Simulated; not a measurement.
# GaB at 14 levels of theory: results, times and hardware

GaB has 2 atoms, and is taken here as neutral and with spin multiplicity 5, which need not be its ground state. A run at the full CI/cc-pVDZ level (41 basis functions) took 26 s, on 1 thread of an Arm Neoverse V1.

Neighbour distances: Ga–B 2.03 Å. Single points, computed with an electronic-structure code. Each one ran with 1 thread of an Arm Neoverse V1.

| Method | Basis | Energy (hartree) | Correlation energy (hartree) | Wall time | Notes |
| --- | --- | --- | --- | --- | --- |
| LDA | cc-pVDZ (41 functions) | −1946.12695 | – | 0.60 s | unrestricted |
| PBE | cc-pVDZ (41 functions) | −1949.11866 | – | 0.93 s | unrestricted |
| r²SCAN | cc-pVDZ (41 functions) | −1949.42940 | – | 2.6 s | unrestricted |
| HF | cc-pVDZ (41 functions) | −1947.73591 | – | 0.84 s | unrestricted |
| B3LYP | cc-pVDZ (41 functions) | −1949.49423 | – | 1.3 s | unrestricted |
| PBE0 | cc-pVDZ (41 functions) | −1949.16227 | – | 1.3 s | unrestricted |
| ωB97M-V | cc-pVDZ (41 functions) | −1949.32377 | – | 5.5 s | unrestricted |
| B2PLYP | cc-pVDZ (41 functions) | −1948.99971 | – | 1.8 s | 15 frozen orbitals; unrestricted |
| RPA@PBE | cc-pVDZ (41 functions) | −1947.88338 | −0.17065 | 1.5 s | 15 frozen orbitals; unrestricted |
| SC-NEVPT2(4,8) | cc-pVDZ (41 functions) | −1947.84183 | – | 1.6 s | restricted open-shell |
| CCSD(T) | cc-pVDZ (41 functions) | −1947.83406 | −0.09815 | 2.0 s | 15 frozen orbitals; unrestricted |
| CCSDT(Q) | cc-pVDZ (41 functions) | −1947.83590 | −0.09999 | 4.8 s | 15 frozen orbitals; unrestricted |
| CCSDTQ | STO-3G (23 functions) | −1939.97937 | −0.06503 | 9.0 s | 15 frozen orbitals; restricted open-shell; scalar-relativistic |
| full CI | cc-pVDZ (41 functions) | −1947.83532 | – | 26 s | 15 frozen orbitals; restricted open-shell |

No ratio to PBE/cc-pVDZ is drawn for the higher levels, because of different settings or searches for a lower state. CCSDT(Q)/cc-pVDZ lies 1.84 millihartree below CCSD(T)/cc-pVDZ. The T1 diagnostic reaches 0.051, so coupled cluster is less dependable here than usual.

The full CI/cc-pVDZ run was launched with `dft run in.yaml --threads 1 --pin off --events-out ev --progress --plain --max-ram 2393MiB`.

Times are wall-clock times, each measured once on a host shared with other jobs, which makes it rough. The times of the program are those of a development build of December 2026. Unless noted, its times include a search for a lower state from other starts. The results hold for the settings shown, and need not be converged.
